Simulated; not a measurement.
# The cost of calculations on C3H5FN2Si

C3H5FN2Si (SMILES Fc1cn([SiH3])cn1) has 12 atoms, and is taken here as neutral and with spin multiplicity 1. A run at the CCSD(T)/def2-SVP level (127 basis functions) took 23 s, on 2 threads of an Intel Xeon Platinum 8259CL (Cascade Lake).

Neighbour distances include: Si–N 1.79 Å, C–F 1.33 Å, C–N 1.32 to 1.40 Å, C–C 1.38 Å. Single points, computed with an electronic-structure code. Each run used 2 threads of an Intel Xeon Platinum 8259CL (Cascade Lake).

| Method | Basis | Energy (hartree) | Correlation energy (hartree) | Wall time | Notes |
| --- | --- | --- | --- | --- | --- |
| MP2 | def2-TZVPP (298 functions) | −615.16097 | −1.24156 | 13 s | 11 frozen orbitals |
| CCSD(T) | def2-SVP (127 functions) | −614.50889 | −1.07183 | 23 s | 11 frozen orbitals |

No cost ratio is given, since the runs differ in settings.

Another geometry was used too. Neighbour distances include: Si–N 1.76 Å, C–F 1.33 Å, C–N 1.30 to 1.37 Å, C–C 1.36 Å. Single point, computed with an electronic-structure code. Settings: def2-SVP (127 functions); no search from other starts. r²SCAN-D4 took 2.5 s on 2 threads of an Intel Xeon Platinum 8259CL (Cascade Lake). Result: energy −615.63407 hartree, HOMO–LUMO gap 5.23 eV.

The CCSD(T)/def2-SVP run was launched with `dft run input.yaml --threads 2 --pin off --max-ram 5220MiB --events-out events.jsonl --progress --plain --runs-dir runs`.

Each time is the wall time of a single run on a host shared with other jobs, which makes it rough. The times of the program are those of a development build of December 2026. Unless noted, its times include a search for a lower state from other starts. Results belong to these settings; their convergence is not shown here.
